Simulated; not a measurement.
# What PBE and CCSD(T) cost for SiO2F

SiO2F (SMILES O=[Si]([O-])F) has 4 atoms, and is taken here with a charge of −1 and with spin multiplicity 1. A run at the CCSD(T)/def2-TZVPPD level (168 basis functions) took 36 s, on 2 threads of an Arm Neoverse V1. Every run below took under a minute.

Neighbour distances: Si–F 1.63 Å, Si–O 1.54 Å. Single points, run with an electronic-structure code. Settings: def2-TZVPPD (168 functions). Each run used 2 threads of an Arm Neoverse V1.
- PBE-D4: 1.4 s; energy −539.71739 hartree
- r²SCAN-D4: 3.0 s; energy −539.97019 hartree
- B3LYP-D4: 2.3 s; energy −540.13166 hartree
- PBE0-D4: 2.0 s; energy −539.72721 hartree, HOMO–LUMO gap 5.93 eV
- ωB97M-V: 6.5 s; energy −540.03388 hartree
- CCSD(T) (8 frozen orbitals): 36 s; energy −539.26656 hartree, correlation energy −0.87758 hartree

On like hardware and at like settings, r²SCAN-D4 took about 2.1 times as long as PBE-D4, ωB97M-V about 4.5 times and CCSD(T) about 25 times.

The CCSD(T) run was launched with `dft run in.yaml --threads 2 --pin off --events-out ev --progress --plain --max-ram 4352MiB`.

Times are wall-clock times, each measured once on a shared host, where other jobs can slow it. The program was a development build of December 2026, and later builds may differ in speed. Unless noted, its times include a search for a lower state from other starts. Results belong to these settings; their convergence is not shown here.
